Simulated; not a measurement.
What PBE and CCSD(T) cost for Nb2O6

Nb2O6 has 8 atoms, and is taken here as neutral and with spin multiplicity 1. A run at the CCSD(T)/def2-SVP level (146 basis functions) finished in 27 s, on 4 threads of an Intel Xeon 6975P-C (Granite Rapids), building on an earlier run. Every run below took under a minute.

Neighbour distances: Nb–Nb 2.69 Å, Nb–O 1.71 to 2.37 Å, O–O 1.46 to 1.48 Å. Single points, computed with an electronic-structure code. Settings: no search from other starts; core potential; started from an earlier run. Each one ran with 4 threads of an Intel Xeon 6975P-C (Granite Rapids).

Method        Basis                      Energy (hartree)  Correlation energy (hartree)  HOMO–LUMO gap (eV)  Dipole (D)  Wall time  Notes
PBE-D4        def2-TZVP (266 functions)  −565.23304        –                             1.72                5.29        2.5 s      also forces
r²SCAN-D4     def2-TZVP (266 functions)  −565.45383        –                             1.93                –           3.3 s
HF            def2-TZVP (266 functions)  −562.04433        –                             7.52                –           2.5 s
CAM-B3LYP-D4  def2-TZVP (266 functions)  −565.32950        –                             5.07                –           4.1 s
HSE06-D4      def2-TZVP (266 functions)  −565.05230        –                             2.48                –           3.7 s
PBE0-D4       def2-TZVP (266 functions)  −565.07111        –                             3.21                –           3.5 s
MP2           def2-TZVP (266 functions)  −564.34256        −2.29822                      –                   –           5.5 s      6 frozen orbitals
CCSD(T)       def2-SVP (146 functions)   −563.30422        −1.86608                      –                   –           27 s       6 frozen orbitals

No ratio to PBE-D4/def2-TZVP is drawn for the higher levels, since the runs differ in settings.

The CCSD(T)/def2-SVP run was launched with:
    dft run in.yaml --threads 4 --pin off --events-out ev --progress --plain --max-ram 4787MiB

Times are wall-clock times, each measured once on a host shared with other jobs, which makes it rough. The times of the program are those of a development build of December 2026. Results belong to these settings; their convergence is not shown here.
